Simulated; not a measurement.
# The cost of calculations on CdGa47O71

The system is a supercell of composition CdGa47O71 with a charge of −1 per cell. A run at the HSE06 level (119 atoms, 1×1×1 shifted k mesh) finished in 1.7 min, on one NVIDIA H100 GPU and 4 threads of an AMD EPYC 7R13 (Zen 3). Every run below took under five minutes.

Cell: 119 atoms, edges of 12.277, 9.142 and 11.621 Å, angles of 90°, 103.7° and 90°, 10.65 Å³ per atom. Single points with forces, populations and analysis of states, run with an electronic-structure code. Settings: a 1×1×1 shifted k mesh; no spin polarisation; symmetry off. Each run used one NVIDIA H100 GPU and 4 threads of an AMD EPYC 7R13 (Zen 3).
- r²SCAN (plane waves to 500 eV with PAW): 10 s; gap 2.53 eV, largest force 0.203 eV/Å
- HSE06 (plane waves to 420 eV with PAW): 1.7 min; gap 3.19 eV, largest force 0.243 eV/Å

No ratio is drawn from the two times, since the runs differ in settings.

The HSE06 run was launched with `dft run in.yaml --threads 4 --pin off --max-ram 42750MiB --runs-dir r --events-out ev --progress --plain --backend cuda --devices 0, --max-vram 37GiB`.

Times are wall-clock times, each measured once on a host shared with other jobs, which makes it rough. Other jobs may have used the GPU too. The times of the program are those of a development build of December 2026. Gaps lie between the cell's highest filled and lowest empty level on the k mesh. Results belong to these settings; their convergence is not shown here.
